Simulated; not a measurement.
# What PBE and CCSD(T) cost for GaAlAs2

GaAlAs2 has 4 atoms, and is taken here as neutral and with spin multiplicity 1. A run at the CCSD(T)/def2-TZVPP level (186 basis functions) finished in 61 s, on 4 threads of an Arm Neoverse V2, building on an earlier run. Every run below took under five minutes.

Neighbour distances: Ga–As 2.43 Å, Al–As 2.35 Å. Single points, run with an electronic-structure code. Settings: no search from other starts; started from an earlier run. Each one ran with 4 threads of an Arm Neoverse V2.

| Method | Basis | Energy (hartree) | Correlation energy (hartree) | HOMO–LUMO gap (eV) | Dipole (D) | Wall time | Notes |
| --- | --- | --- | --- | --- | --- | --- | --- |
| PBE-D4 | def2-TZVP (181 functions) | −6637.99388 | – | 0.75 | 2.14 | 2.5 s | also forces |
| r²SCAN-D4 | def2-TZVP (181 functions) | −6639.01245 | – | 0.91 | – | 5.5 s |  |
| B3LYP-D4 | def2-TZVP (181 functions) | −6639.22517 | – | 1.84 | – | 4.5 s |  |
| LC-ωPBE | def2-TZVP (181 functions) | −6638.05641 | – | 5.63 | – | 3.5 s |  |
| PBE0-D4 | def2-TZVP (181 functions) | −6638.16236 | – | 2.18 | – | 4.5 s |  |
| CCSD(T) | def2-TZVPP (186 functions) | −6634.41035 | −0.85822 | – | – | 61 s | 32 frozen orbitals |

No ratio to PBE-D4/def2-TZVP is drawn for the higher levels, since the runs differ in settings.

The CCSD(T)/def2-TZVPP run was launched with `dft run in.yaml --threads 4 --pin off --events-out ev --progress --plain --max-ram 4787MiB`.

Each time is the wall time of a single run on a shared host, where other jobs can slow it. The program was a development build of December 2026, and later builds may differ in speed. The results hold for the settings shown, and need not be converged.
